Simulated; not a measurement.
# The cost of calculations on InNH2O

InNH2O (SMILES [NH+]1=[In-2][OH+]1) has 5 atoms, and is taken here as neutral and with spin multiplicity 1. A run at the CCSD(T)/def2-TZVPP level (140 basis functions) needed 62 s, on 1 thread of an Intel Xeon at 2.5 GHz (Skylake/Cascade Lake). Every run below took under five minutes.

Neighbour distances include: In–O 2.48 Å, In–N 2.15 Å, N–O 1.49 Å, O–H 0.96 Å. Single points, run with an electronic-structure code. Each run used 1 thread of an Intel Xeon at 2.5 GHz (Skylake/Cascade Lake).

| Method | Basis | Energy (hartree) | HOMO–LUMO gap (eV) | Wall time | Notes |
| --- | --- | --- | --- | --- | --- |
| r²SCAN-D4 | def2-SVP (64 functions) | −321.15398 | 3.12 | 3.0 s | no search from other starts; core potential |
| HF | STO-3G (39 functions) | −5811.54191 | – | 1.2 s |  |

No cost ratio is given, since the runs differ in settings.

Another geometry was used too. Neighbour distances include: In–O 2.54 Å, In–N 2.16 Å, N–O 1.49 Å, O–H 0.97 Å. Single point, run with an electronic-structure code. Settings: def2-TZVPP (140 functions); core potential. CCSD(T) (6 frozen orbitals) took 62 s on 1 thread of an Intel Xeon at 2.5 GHz (Skylake/Cascade Lake). Result: energy −320.44327 hartree, correlation energy −0.75751 hartree.

The CCSD(T)/def2-TZVPP run was launched with `dft run input.yaml --threads 1 --pin off --max-ram 2610MiB --events-out events.jsonl --progress --plain --runs-dir runs`.

Each time is the wall time of a single run on a shared host, where other jobs can slow it. The program was a development build of December 2026, and later builds may differ in speed. Unless noted, its times include a search for a lower state from other starts. The results hold for the settings shown, and need not be converged.
